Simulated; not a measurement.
What HF and r²SCAN cost for GaNH2TeS

GaNH2TeS (SMILES [TeH][NH+]1[S+]=[Ga-2]1) has 6 atoms, and is taken here as neutral and with spin multiplicity 1. A run at the r²SCAN-D4/def2-SVP level (100 basis functions) needed 8.4 s, on 1 thread of an AMD EPYC (Zen 3). Every run below took under a minute.

Neighbour distances include: N–Te 2.10 Å, Ga–S 2.37 Å, Ga–N 2.32 Å, N–S 1.79 Å. Single points, run with an electronic-structure code. Each run used 1 thread of an AMD EPYC (Zen 3).

Method     Basis                     Energy (hartree)  Wall time  Notes
r²SCAN-D4  def2-SVP (100 functions)  −2646.63853       8.4 s      no search from other starts; core potential
HF         STO-3G (61 functions)     −8896.03194       20 s

No ratio is drawn from the two times, since the runs differ in settings.

The r²SCAN-D4/def2-SVP run was launched with:
    dft run input.yaml --threads 1 --pin off --max-ram 2610MiB --events-out events.jsonl --progress --plain --runs-dir runs

Times are wall-clock times, each measured once on a shared host, where other jobs can slow it. The program was a development build of December 2026, and later builds may differ in speed. Unless noted, its times include a search for a lower state from other starts. Results belong to these settings; their convergence is not shown here.
